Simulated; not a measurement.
# What PBE and r²SCAN cost for Ta2H

The system is a crystal of composition Ta2H. A run at the r²SCAN level (3 atoms, 14×14×14 k mesh) needed 3.3 min, on 1 thread of an Intel Xeon Platinum 8259CL (Cascade Lake). Every run below took under five minutes.

Cell: 3 atoms, space group P-4m2, edges of 3.378, 3.378 and 3.434 Å, angles of 90°, 13.06 Å³ per atom. Single points with forces, stress, bands on a path, DOS, Bader charges and populations, computed with an electronic-structure code. Settings: a 14×14×14 k mesh; no spin polarisation. Each run used 1 thread of an Intel Xeon Platinum 8259CL (Cascade Lake).

| Method | Basis | Gap (eV) | Pressure (GPa) | Largest force (eV/Å) | Wall time | Notes |
| --- | --- | --- | --- | --- | --- | --- |
| PBE | PAW, 420 eV | none | 0.0 | 0.005 | 1.7 min |  |
| PBEsol | PAW, 420 eV | none | −6.3 | 0.022 | 1.9 min | also fields on a grid |
| r²SCAN | PAW, 500 eV | none | −2.8 | 0.072 | 3.3 min | also fields on a grid |

No ratio to PBE is drawn for r²SCAN, since the runs differ in settings.

The r²SCAN run was launched with `dft run input.yaml --threads 1 --pin off --max-ram 2560MiB --backend cpu --events-out ev --progress --plain --runs-dir out`.

Each time is the wall time of a single run on a host shared with other jobs, which makes it rough. The program was a development build of December 2026, and later builds may differ in speed. The results hold for the settings shown, and need not be converged.
